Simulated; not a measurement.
# What r²SCAN and CCSD(T) cost for CH2Al2

CH2Al2 has 5 atoms, and is taken here with a charge of +1 and with spin multiplicity 2. A run at the CCSD(T)/def2-TZVP level (117 basis functions) needed 14 s, on 1 thread of an Intel Xeon Platinum 8488C (Sapphire Rapids). Every run below took under a minute.

Neighbour distances: Al–C 2.00 Å, C–H 1.12 Å. Single points, computed with an electronic-structure code. Settings: unrestricted. Each run used 1 thread of an Intel Xeon Platinum 8488C (Sapphire Rapids).

| Method | Basis | Energy (hartree) | Correlation energy (hartree) | Wall time | Notes |
| --- | --- | --- | --- | --- | --- |
| PBE0 | def2-TZVPD (141 functions) | −523.60391 | – | 6.9 s | also forces |
| CCSD(T) | def2-TZVP (117 functions) | −522.90674 | −0.29555 | 14 s | 11 frozen orbitals |

No ratio is drawn from the two times, since the runs differ in settings. ⟨S²⟩ of the unrestricted determinant reaches 0.93, against 0.75 for a pure spin state.

Neighbour distances: Al–C 2.00 Å, C–H 1.12 Å. Single point, computed with an electronic-structure code. Settings: def2-SVP (60 functions); unrestricted; no search from other starts. r²SCAN-D4 took 1.9 s on 1 thread of an Intel Xeon Platinum 8488C (Sapphire Rapids). Result: energy −523.58598 hartree.

The CCSD(T)/def2-TZVP run was launched with `dft run input.yaml --threads 1 --pin off --max-ram 2610MiB --events-out events.jsonl --progress --plain --runs-dir runs`.

Each time is the wall time of a single run on a host shared with other jobs, which makes it rough. The program was a development build of December 2026, and later builds may differ in speed. Unless noted, its times include a search for a lower state from other starts. The results hold for the settings shown, and need not be converged.
